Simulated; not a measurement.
# C11H6MoO3: results and run times by method

C11H6MoO3 has 21 atoms, and is taken here with a charge of −1 and with spin multiplicity 2. A run at the PBE0-D4/def2-TZVP level (510 basis functions) finished in 6.0 s, on one NVIDIA H100 GPU and 2 threads of an AMD EPYC 7R13 (Zen 3). Every run below took under ten seconds.

Neighbour distances: Mo–C 1.97 to 2.38 Å, C–O 1.17 Å, C–C 1.23 to 1.45 Å, C–H 1.08 to 1.10 Å. Single points, computed with an electronic-structure code. Settings: def2-TZVP (510 functions); unrestricted; no search from other starts; density fitting; core potential. Each run used one NVIDIA H100 GPU and 2 threads of an AMD EPYC 7R13 (Zen 3).

| Method | Energy (hartree) | Wall time | Notes |
| --- | --- | --- | --- |
| PBE-D4 | −716.31004 | 4.1 s | started from an earlier run |
| B97M-V | −716.94910 | 7.5 s | started from an earlier run |
| r²SCAN-D4 | −716.69999 | 4.9 s | started from an earlier run |
| BHLYP-D4 | −716.48169 | 4.2 s | started from an earlier run |
| PBE0-D4 | −716.25074 | 6.0 s |  |
| ωB97M-V | −716.68054 | 8.6 s | started from an earlier run |

No ratio to PBE-D4 is drawn for the higher levels, because of different settings or a start from an earlier run. The highest filled level lies above zero in at least one run, where the extra charge is then held only by the finite basis.

The PBE0-D4 run was launched with `dft run in.yaml --threads 2 --pin off --events-out ev --progress --plain --max-ram 20480MiB --backend cuda --devices 0, --max-vram 18GiB`.

Each time is the wall time of a single run on a host shared with other jobs, which makes it rough. Other jobs may have used the GPU too. The times of the program are those of a development build of December 2026. The results hold for the settings shown, and need not be converged.
